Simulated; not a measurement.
How long does CCSD(T) take for CH4FOSn?

CH4FOSn (SMILES C[O][SnH][F]) has 8 atoms, and is taken here as neutral and with spin multiplicity 2. A run at the CCSD(T)/def2-TZVPP level (199 basis functions) took 6.7 min, on 4 threads of an Arm Neoverse V2. Every run below took under ten minutes.

Neighbour distances include: Sn–F 1.94 Å, Sn–O 1.96 Å, C–O 1.41 Å, Sn–H 1.74 Å. Single points, run with an electronic-structure code. Settings: unrestricted; core potential. Hardware for each run: 4 threads of an Arm Neoverse V2.

Method     Basis                       Energy (hartree)  Correlation energy (hartree)  Dipole (D)  Wall time  Notes
LDA        def2-TZVPP (199 functions)  −428.08207        –                             –           1.4 s
BLYP-D4    def2-TZVPP (199 functions)  −429.90181        –                             –           2.8 s
B97M-V     def2-TZVPP (199 functions)  −429.91974        –                             –           11 s
r²SCAN-D4  def2-TZVPP (199 functions)  −429.95916        –                             1.87        6.0 s      also forces
BHLYP-D4   def2-TZVPP (199 functions)  −429.81040        –                             –           4.0 s
HSE06-D4   def2-TZVPP (199 functions)  −429.74698        –                             –           3.5 s
PBE0-D4    def2-TZVPP (199 functions)  −429.75861        –                             –           3.3 s
B2PLYP     def2-TZVPP (199 functions)  −429.62840        –                             –           6.0 s      7 frozen orbitals
MP2        def2-QZVPP (373 functions)  −429.20127        −1.23828                      –           17 s       7 frozen orbitals
RPA@PBE    def2-TZVPP (199 functions)  −429.36430        −1.48845                      –           7.0 s      7 frozen orbitals
CCSD(T)    def2-TZVPP (199 functions)  −428.96453        −1.01522                      –           6.7 min    7 frozen orbitals

No ratio to LDA/def2-TZVPP is drawn for the higher levels, because of different settings or searches for a lower state.

The CCSD(T)/def2-TZVPP run was launched with:
    dft run in.yaml --threads 4 --pin off --events-out ev --progress --plain --max-ram 10444MiB

Each time is the wall time of a single run on a host shared with other jobs, which makes it rough. The times of the program are those of a development build of December 2026. Unless noted, its times include a search for a lower state from other starts. The results hold for the settings shown, and need not be converged.
